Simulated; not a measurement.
# The cost of calculations on H3O

H3O has 4 atoms, and is taken here with a charge of −1 and with spin multiplicity 1. A geometry optimisation at the PBE0-D4/def2-TZVPPD level (91 basis functions) needed 16 s, on 2 threads of an Intel Xeon Platinum 8375C (Ice Lake). Every run below took under a minute.

Neighbour distances at the start: O–H 0.98 Å. No bond of normal length joins HO, H and H, which come within 0.91 Å. Geometry optimisations, run with an electronic-structure code.
- LDA (def2-SVPD, 47 functions): 9.8 s on 1 thread of an Intel Xeon at 2.5 GHz (Skylake/Cascade Lake); energy −76.36021 hartree
- HF (6-31G*, 21 functions): 3.5 s on 1 thread of an Intel Xeon at 2.5 GHz (Skylake/Cascade Lake); energy −76.47231 hartree
- PBE0-D4 (def2-TZVPPD, 91 functions): 16 s on 2 threads of an Intel Xeon Platinum 8375C (Ice Lake); energy −76.93360 hartree

No ratio to LDA/def2-SVPD is drawn for PBE0-D4/def2-TZVPPD, since the runs differ in hardware and settings.

The PBE0-D4/def2-TZVPPD run was launched with `dft run input.yaml --threads 2 --pin off --max-ram 5120MiB --backend cpu --events-out ev --progress --plain --runs-dir out`.

Each time is the wall time of a single run on a host shared with other jobs, which makes it rough. The times of the program are those of a development build of December 2026. Unless noted, its times include a search for a lower state from other starts. The results hold for the settings shown, and need not be converged.
